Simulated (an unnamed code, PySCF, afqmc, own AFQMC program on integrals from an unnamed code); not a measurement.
# The cost of calculations on CH4Ge

CH4Ge has 6 atoms, and is taken here as neutral and with spin multiplicity 1.

Neighbour distances: Ge–C 1.99 Å, Ge–H 1.60 Å, C–H 1.09 to 1.10 Å. Single points, computed with the unnamed code.

| Method | Basis | Energy (hartree) | Correlation energy (hartree) | Wall time | Hardware | Notes |
| --- | --- | --- | --- | --- | --- | --- |
| LDA | cc-pVDZ (61 functions) | −2113.86602 | – | 1.1 s | 1 thread, Arm Neoverse V1 | unrestricted |
| PBE | cc-pVDZ (61 functions) | −2117.05642 | – | 2.1 s | 1 thread, Arm Neoverse V1 | unrestricted |
| r²SCAN | cc-pVDZ (61 functions) | −2117.39264 | – | 10 s | 1 thread, Arm Neoverse V1 | unrestricted |
| HF | cc-pVDZ (61 functions) | −2115.48914 | – | 2.0 s | 1 thread, Arm Neoverse V1 | unrestricted |
| B3LYP | cc-pVDZ (61 functions) | −2117.48759 | – | 2.8 s | 1 thread, Arm Neoverse V1 | unrestricted |
| PBE0 | cc-pVDZ (61 functions) | −2117.12078 | – | 3.1 s | 1 thread, Arm Neoverse V1 | unrestricted |
| ωB97M-V | cc-pVDZ (61 functions) | −2117.28761 | – | 12 s | 1 thread, Arm Neoverse V1 | unrestricted |
| B2PLYP | cc-pVDZ (61 functions) | −2116.96473 | – | 3.6 s | 1 thread, Arm Neoverse V1 | 15 frozen orbitals; unrestricted |
| MP2 | def2-SVP (66 functions) | −2115.45029 | −0.22273 | 2.8 s | 1 thread, Arm Neoverse V1 | 15 frozen orbitals; unrestricted; also forces |
| RPA@PBE | cc-pVDZ (61 functions) | −2115.88433 | −0.42142 | 3.9 s | 1 thread, Arm Neoverse V1 | 15 frozen orbitals; unrestricted |
| MRCISD+Q(8,8) | cc-pVDZ (61 functions) | −2115.76133 | – | 32 s | 1 thread, Arm Neoverse V1 | frozen core |
| CCSD(T) | cc-pVDZ (61 functions) | −2115.76068 | −0.27263 | 1.2 s | 1 thread, Arm Neoverse V1 | 15 frozen orbitals |
| CCSD(T) | def2-QZVPP (266 functions) | −2115.91909 | −0.33981 | 3.6 s | 1 × NVIDIA H100 + 1 thread, AMD EPYC 7R13 (Zen 3) | 15 frozen orbitals |
| BCCD(T) | cc-pVDZ (61 functions) | −2115.76065 | −0.27151 | 6.0 s | 1 thread, Arm Neoverse V1 | 15 frozen orbitals; unrestricted |
| CCSDT(Q) | cc-pVDZ (61 functions) | −2115.76188 | −0.27384 | 14 s | 1 thread, Arm Neoverse V1 | 15 frozen orbitals |

At the same numerical settings on the same kind of machine, CCSD(T)/cc-pVDZ took about 0.04 times as long as MRCISD+Q(8,8)/cc-pVDZ, and CCSDT(Q)/cc-pVDZ about 0.42 times. A ratio under one can come from fewer iterations or a quieter host. No ratio to MRCISD+Q(8,8)/cc-pVDZ is drawn for CCSD(T)/def2-QZVPP or BCCD(T)/cc-pVDZ, since the runs differ in hardware or settings. ⟨S²⟩ of the unrestricted determinant reaches 0.24, against 0.00 for a pure spin state. CCSDT(Q)/cc-pVDZ lies 1.20 millihartree below CCSD(T)/cc-pVDZ. The T1 diagnostic reaches 0.074, so coupled cluster is less dependable here than usual.

The geometry is the same as above. Single points, computed with afqmc (an in-house AFQMC program). Settings: unrestricted; 12 correlated electrons; integrals made beforehand.

| Method | Basis | Energy (hartree) | Hardware | Notes |
| --- | --- | --- | --- | --- |
| AFQMC/HF | cc-pVDZ (61 functions) | −2115.76842 | 1 thread, Arm Neoverse N1 | phaseless, with the HF trial state; statistical error 3.12 millihartree |
| AFQMC/HF | cc-pVTZ (129 functions) | −2115.90008 | 1 × NVIDIA H100 + 2 threads, AMD EPYC 7R13 (Zen 3) | phaseless, with the HF trial state; statistical error 1.02 millihartree |

Neighbour distances: Ge–C 1.99 Å, Ge–H 1.60 Å, C–H 1.09 to 1.10 Å. Single points, run with PySCF 2.14.0. Settings: def2-TZVPP (135 functions); density fitting. Each run used 1 thread of an Intel Xeon at 2.6 GHz (Ice Lake).

| Method | Energy (hartree) | HOMO–LUMO gap (eV) | Dipole (D) | Notes |
| --- | --- | --- | --- | --- |
| PBE-D4 | −2117.11035 | 1.95 | 0.78 |  |
| r²SCAN-D4 | −2117.44395 | 2.32 | 0.84 |  |
| ωB97M-V | −2117.33804 | 7.96 | 0.68 |  |
| PBE-QIDH | −2116.77935 | – | – | 15 frozen orbitals |

The AFQMC/HF/cc-pVTZ run was launched with `afqmc ham --method phaseless --trial hf --walkers 600 --populations 10 --least-time 40 --time-step 0.005 --steps-per-block 20 --equilibration-blocks 112 --max-blocks 4000 --target-error 0.0010500000000000002 --factor-cut 1e-05 --start spin_pure --seed 6742 --taylor-order 6`.

Each time is the wall time of a single run on a shared host, where other jobs can slow it. Other jobs may have used the GPU too. The unnamed code was a development build of December 2026, and later builds may differ in speed. Unless noted, its times include a search for a lower state from other starts. The results hold for the settings shown, and need not be converged.
